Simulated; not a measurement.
Sn4AsSe: results and run times by method

The system is a crystal of composition Sn4AsSe. A run at the r²SCAN level (6 atoms, 12×12×4 k mesh) needed 93 s, on 1 thread of an Arm Neoverse V2.

Cell: 6 atoms, space group P3m1, edges of 4.150, 4.150 and 10.889 Å, angles of 90°, 90° and 120°, 27.06 Å³ per atom. Single points with forces and stress, computed with an electronic-structure code. Settings: a 12×12×4 k mesh; no spin polarisation. Each run used 1 thread of an Arm Neoverse V2.

Method  Basis        Gap (eV)  Pressure (GPa)  Largest force (eV/Å)  Wall time  Notes
PBE     PAW, 420 eV  none      0.0             0.003                 4.2 min    also bands on a path, DOS, Bader charges, populations and fields on a grid
r²SCAN  PAW, 500 eV  none      −1.5            0.150                 93 s

No ratio is drawn from the two times, since the runs differ in settings.

The r²SCAN run was launched with:
    dft run input.yaml --threads 1 --pin off --max-ram 2560MiB --backend cpu --events-out ev --progress --plain --runs-dir out

Each time is the wall time of a single run on a shared host, where other jobs can slow it. The program was a development build of December 2026, and later builds may differ in speed. The results hold for the settings shown, and need not be converged.
